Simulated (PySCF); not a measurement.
# Timings for C5H14N2: PBE and PBE0

C5H14N2 (SMILES CC(N)CN(C)C) has 21 atoms, and is taken here as neutral and with spin multiplicity 1. An NMR calculation at the PBE0/pcSseg-1 level (189 basis functions) took 27 s in PySCF, on 1 thread of an Arm Neoverse V1.

Neighbour distances: C–N 1.45 to 1.46 Å, C–C 1.53 to 1.54 Å, N–H 1.02 Å, C–H 1.09 to 1.10 Å. NMR calculation, computed with PySCF 2.14.0 (with in-house routines). Settings: pcSseg-1 (189 functions); density fitting; continuum solvent, dimethylsulfoxide. PBE0 took 27 s on 1 thread of an Arm Neoverse V1. Result: mean C shielding 140.0 ppm, mean H shielding 29.87 ppm, HOMO–LUMO gap 7.74 eV.

Another geometry was used too. Neighbour distances: C–N 1.45 to 1.46 Å, C–C 1.53 Å, N–H 1.01 Å, C–H 1.09 to 1.11 Å. NMR calculation, run with PySCF 2.14.0 (with in-house routines). Settings: pcSseg-1 (189 functions); density fitting; continuum solvent, dichloromethane. PBE took 24 s on 1 thread of an Arm Neoverse V1. Result: mean C shielding 133.9 ppm, mean H shielding 29.68 ppm, HOMO–LUMO gap 5.47 eV.

Each time is the wall time of a single run on a host shared with other jobs, which makes it rough. Results belong to these settings; their convergence is not shown here.
